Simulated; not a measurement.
# CClSi2 at 4 levels of theory: results, times and hardware

CClSi2 (SMILES ClC1=[Si]=[Si]1) has 4 atoms, and is taken here as neutral and with spin multiplicity 2. A run at the CCSD(T)/def2-SVP level (68 basis functions) needed 6.6 s, on 1 thread of an Arm Neoverse V1.

Neighbour distances: Si–Si 2.40 Å, C–Cl 1.71 Å, Si–C 1.76 to 1.84 Å. Single points, run with an electronic-structure code. Settings: unrestricted. Hardware for each run: 1 thread of an Arm Neoverse V1.
- PBE0 (def2-TZVPD, 169 functions; also forces): 18 s; energy −1076.78941 hartree, dipole 0.82 D
- MP2 (def2-TZVPP, 157 functions; 16 frozen orbitals): 14 s; energy −1075.68601 hartree, correlation energy −0.52200 hartree
- CCSD(T) (def2-SVP, 68 functions; 16 frozen orbitals): 6.6 s; energy −1075.22199 hartree, correlation energy −0.46438 hartree

No ratio to PBE0/def2-TZVPD is drawn for MP2/def2-TZVPP or CCSD(T)/def2-SVP, since the runs differ in settings.

Another geometry was used too. Neighbour distances: Si–Si 2.42 Å, C–Cl 1.77 Å, Si–C 1.82 Å. Single point, computed with an electronic-structure code. Settings: def2-SVP (68 functions); unrestricted; no search from other starts. r²SCAN-D4 took 3.9 s on 1 thread of an Arm Neoverse V1. Result: energy −1076.72036 hartree.

The CCSD(T)/def2-SVP run was launched with `dft run input.yaml --threads 1 --pin off --max-ram 2610MiB --events-out events.jsonl --progress --plain --runs-dir runs`.

Each time is the wall time of a single run on a host shared with other jobs, which makes it rough. The program was a development build of December 2026, and later builds may differ in speed. Unless noted, its times include a search for a lower state from other starts. The results hold for the settings shown, and need not be converged.
